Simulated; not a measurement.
# What r²SCANh and PBE0 cost for GaH2Cl

GaH2Cl has 4 atoms, and is taken here with a charge of −1 and with spin multiplicity 2. A run at the PBE0/def2-TZVPD level (118 basis functions) took 1.9 s, on 2 threads of an Arm Neoverse V1.

Neighbour distances: Ga–Cl 2.16 Å, Ga–H 1.56 Å. Single point, run with an electronic-structure code. Settings: def2-TZVPD (118 functions); unrestricted; no search from other starts. PBE0 took 1.9 s on 2 threads of an Arm Neoverse V1. Result: energy −2385.90772 hartree.

Another geometry was used too. Neighbour distances: Ga–Cl 2.14 Å, Ga–H 1.52 to 1.54 Å. The geometry need not be a minimum. Single point, run with an electronic-structure code. Settings: def2-TZVPD (118 functions); unrestricted. r²SCANh-D4 took 8.5 s on 4 threads of an Arm Neoverse V2. Result: energy −2386.25606 hartree.

The PBE0 run was launched with `dft run input.yaml --threads 2 --pin off --max-ram 5220MiB --events-out events.jsonl --progress --plain --runs-dir runs`.

Each time is the wall time of a single run on a shared host, where other jobs can slow it. The times of the program are those of a development build of December 2026. Unless noted, its times include a search for a lower state from other starts. The results hold for the settings shown, and need not be converged.
